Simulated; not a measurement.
Timings for Mg2H2Br2: PBE, PBE0 and more

Mg2H2Br2 has 6 atoms, and is taken here as neutral and with spin multiplicity 3, which need not be its ground state. A run at the PBE0-D4/def2-TZVP level (172 basis functions) finished in 16 s, on 4 threads of an Arm Neoverse V2. Every run below took under a minute.

Neighbour distances: Mg–Br 2.58 Å, Mg–Mg 3.50 Å, Mg–H 1.70 Å. Single points, run with an electronic-structure code. Settings: def2-TZVP (172 functions); unrestricted; no search from other starts. Hardware for each run: 4 threads of an Arm Neoverse V2.

Method     Energy (hartree)  Wall time  Notes
PBE-D4     −5548.63011       8.5 s      started from an earlier run
r²SCAN-D4  −5549.56785       13 s       started from an earlier run
PBE0-D4    −5548.83696       16 s

No ratio to PBE-D4 is drawn for r²SCAN-D4 or PBE0-D4, because of different settings or a start from an earlier run.

The PBE0-D4 run was launched with:
    dft run in.yaml --threads 4 --pin off --events-out ev --progress --plain --max-ram 3916MiB

Times are wall-clock times, each measured once on a shared host, where other jobs can slow it. The times of the program are those of a development build of December 2026. Results belong to these settings; their convergence is not shown here.
